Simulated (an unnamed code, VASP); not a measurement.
# LaO3 at 2 levels of theory: results, times and hardware

The system is a crystal of composition LaO3. A run at the r²SCAN+SOC level (4 atoms, 9×9×9 k mesh) took 14 min in VASP, with 1 MPI rank on an Intel Xeon.

Starting cell: 4 atoms, space group Pm-3m, edges of 3.820 Å, angles of 90°, 13.94 Å³ per atom. Relaxation of cell and atoms, computed with the unnamed code. Settings: plane waves to 420 eV with PAW; a 5×5×5 k mesh; no spin polarisation; PBE. Result: relaxed volume 23.77 Å³/atom, no gap.

Another cell: 4 atoms, space group Pm-3m, edges of 3.688 Å, angles of 90°, 12.54 Å³ per atom. Single point with populations and fields on a grid, computed with VASP 6.6.1. Settings: plane waves to 660 eV with PAW (La, O); a 9×9×9 k mesh; noncollinear spin. r²SCAN+SOC took 14 min with 1 MPI rank on an Intel Xeon. Result: pressure −5.0 GPa.

The time of r²SCAN+SOC includes a first step with PBE, which took 2.7 min.

Each step of the r²SCAN+SOC run was launched with `mpirun -np 1 vasp_ncl > vasp.out`.

Each time is the wall time of a single run on a shared host, where other jobs can slow it. The unnamed code was a development build of December 2026. The results hold for the settings shown, and need not be converged.
